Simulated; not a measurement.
# The cost of calculations on CH7NO3Si2

CH7NO3Si2 (SMILES O[SiH]1NC[Si]1(O)O) has 14 atoms, and is taken here as neutral and with spin multiplicity 1. A geometry optimisation at the PBE0-D4/def2-SVP level (141 basis functions) finished in 75 s, on 2 threads of an Arm Neoverse V2. Every run below took under five minutes.

Neighbour distances at the start include: Si–Si 2.25 Å, Si–O 1.62 to 1.67 Å, Si–N 1.72 Å, Si–C 1.99 Å. Geometry optimisations, run with an electronic-structure code.
- LDA (STO-3G, 50 functions; unrestricted): 66 s on 1 thread of an Arm Neoverse V2; energy −885.85120 hartree, dipole 2.03 D
- PBE0-D4 (def2-SVP, 141 functions): 75 s on 2 threads of an Arm Neoverse V2; energy −900.85424 hartree, dipole 1.72 D

No cost ratio is given, since the runs differ in hardware and settings.

The PBE0-D4/def2-SVP run was launched with `dft run input.yaml --threads 2 --pin off --max-ram 3072MiB --backend cpu --events-out ev --progress --plain --runs-dir out`.

Each time is the wall time of a single run on a shared host, where other jobs can slow it. The program was a development build of December 2026, and later builds may differ in speed. Unless noted, its times include a search for a lower state from other starts. Results belong to these settings; their convergence is not shown here.
